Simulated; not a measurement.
# How long does r²SCAN take for Cu2Te8?

Cu2Te8 has 10 atoms, and is taken here as neutral and with spin multiplicity 3, which need not be its ground state. A run at the r²SCAN-D4/def2-SVP level (270 basis functions) took 3.4 min, on 4 threads of an Arm Neoverse V1, building on an earlier run. Every run below took under five minutes.

Neighbour distances: Te–Te 2.70 to 2.83 Å, Cu–Te 2.51 to 2.69 Å, Cu–Cu 2.71 Å. Single points, run with an electronic-structure code. Settings: def2-SVP (270 functions); unrestricted; no search from other starts; core potential. Each run used 4 threads of an Arm Neoverse V1.

| Method | Energy (hartree) | Wall time | Notes |
| --- | --- | --- | --- |
| PBE-D4 | −5424.58007 | 95 s |  |
| r²SCAN-D4 | −5425.89422 | 3.4 min | started from an earlier run |

No ratio is drawn from the two times, since the runs differ in settings.

The r²SCAN-D4 run was launched with `dft run in.yaml --threads 4 --pin off --events-out ev --progress --plain --max-ram 6963MiB`.

Each time is the wall time of a single run on a host shared with other jobs, which makes it rough. The program was a development build of December 2026, and later builds may differ in speed. The results hold for the settings shown, and need not be converged.
